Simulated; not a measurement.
Timings for C3H5NOSi: r²SCAN, CCSD(T) and more

C3H5NOSi (SMILES N#CC1([SiH3])CO1) has 11 atoms, and is taken here as neutral and with spin multiplicity 1. A run at the CCSD(T)/def2-SVP level (113 basis functions) finished in 30 s, on 2 threads of an Intel Xeon at 2.5 GHz (Skylake/Cascade Lake). Every run below took under a minute.

Neighbour distances include: Si–C 1.91 Å, C–O 1.41 to 1.44 Å, C–N 1.16 Å, C–C 1.45 to 1.49 Å. Single points, computed with an electronic-structure code. Each run used 2 threads of an Intel Xeon at 2.5 GHz (Skylake/Cascade Lake).

Method   Basis                       Energy (hartree)  Correlation energy (hartree)  Wall time  Notes
MP2      def2-TZVPP (267 functions)  −535.81322        −1.02036                      42 s       10 frozen orbitals
CCSD(T)  def2-SVP (113 functions)    −535.30559        −0.90327                      30 s       10 frozen orbitals

No ratio is drawn from the two times, since the runs differ in settings.

Another geometry was used too. Neighbour distances include: Si–C 1.91 Å, C–O 1.39 to 1.42 Å, C–N 1.14 Å, C–C 1.43 to 1.47 Å. Single point, computed with an electronic-structure code. Settings: def2-SVP (113 functions); no search from other starts. r²SCAN-D4 took 4.9 s on 2 threads of an Intel Xeon at 2.5 GHz (Skylake/Cascade Lake). Result: energy −536.26939 hartree, HOMO–LUMO gap 6.16 eV.

The CCSD(T)/def2-SVP run was launched with:
    dft run input.yaml --threads 2 --pin off --max-ram 5220MiB --events-out events.jsonl --progress --plain --runs-dir runs

Each time is the wall time of a single run on a shared host, where other jobs can slow it. The program was a development build of December 2026, and later builds may differ in speed. Unless noted, its times include a search for a lower state from other starts. Results belong to these settings; their convergence is not shown here.
